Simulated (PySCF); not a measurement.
# What ωB97X and PBE0 cost for C2H3AlP

C2H3AlP (SMILES C#CP.[Al+]) has 7 atoms, and is taken here with a charge of +1 and with spin multiplicity 1. An NMR calculation at the PBE0/pcSseg-1 level (97 basis functions) finished in 6.2 s in PySCF, on 1 thread of an Arm Neoverse N1.

Neighbour distances: C–P 1.76 Å, C–C 1.23 Å, P–H 1.42 Å, C–H 1.08 Å. No bond of normal length joins C2H3P and Al, which come within 2.62 Å. NMR calculation, run with PySCF 2.14.0 (with in-house routines). Settings: pcSseg-1 (97 functions); density fitting. PBE0 took 6.2 s on 1 thread of an Arm Neoverse N1. Result: mean C shielding 63.7 ppm, mean H shielding 25.94 ppm, HOMO–LUMO gap 5.74 eV.

The geometry is the same as above. Single point, computed with PySCF 2.14.0 (with in-house routines). Settings: def2-TZVP (154 functions); density fitting. ωB97X-D3(BJ) took 7.3 s on 1 thread of an Arm Neoverse N1. Result: energy −661.58058 hartree, HOMO–LUMO gap 9.82 eV.

Each time is the wall time of a single run on a host shared with other jobs, which makes it rough. Results belong to these settings; their convergence is not shown here.
